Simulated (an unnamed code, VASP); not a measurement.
B3Sb2As at 4 levels of theory: results, times and hardware

The system is a crystal of composition B3Sb2As. A run at the HSE06 level (6 atoms, 6×6×6 k mesh) needed 7.8 min in the unnamed code, on 4 threads of an Arm Neoverse V1.

Cell: 6 atoms, space group Imm2, edges of 6.240 Å, angles of 146.5°, 60° and 131.8°, 16.54 Å³ per atom. Single points with forces, stress and bands on a path, run with the unnamed code. Settings: no spin polarisation. Hardware for each run: 4 threads of an Arm Neoverse V1.

Method  Basis        k mesh  Gap (eV)  Pressure (GPa)  Largest force (eV/Å)  Wall time  Notes
PBE     PAW, 420 eV  8×8×8   0.72      1.6             0.046                 16 s
r²SCAN  PAW, 500 eV  8×8×8   0.85      0.0             0.000                 25 s
HSE06   PAW, 420 eV  6×6×6   1.30      −1.4            0.039                 7.8 min    also fields on a grid
PBE0    PAW, 420 eV  6×6×6   1.96      −1.5            0.044                 7.4 min

No ratio to PBE is drawn for r²SCAN, HSE06 or PBE0, since the runs differ in settings.

Starting cell: 6 atoms, space group Imm2, edges of 6.270 Å, angles of 146.5°, 60° and 131.8°, 16.78 Å³ per atom. Relaxation of cell and atoms, run with VASP 6.6.1. Settings: plane waves to 550 eV with PAW (As, B, Sb); an 8×8×8 k mesh; no spin polarisation. r²SCAN result: relaxed volume 16.60 Å³/atom, gap 0.84 eV.

The HSE06 run was launched with:
    dft run input.yaml --threads 4 --pin off --max-ram 6451MiB --backend cpu --events-out ev --progress --plain --runs-dir out

Each time is the wall time of a single run on a shared host, where other jobs can slow it. The times of the unnamed code are those of a development build of December 2026. Gaps are read on the k mesh, which can miss the band edges. Results belong to these settings; their convergence is not shown here.
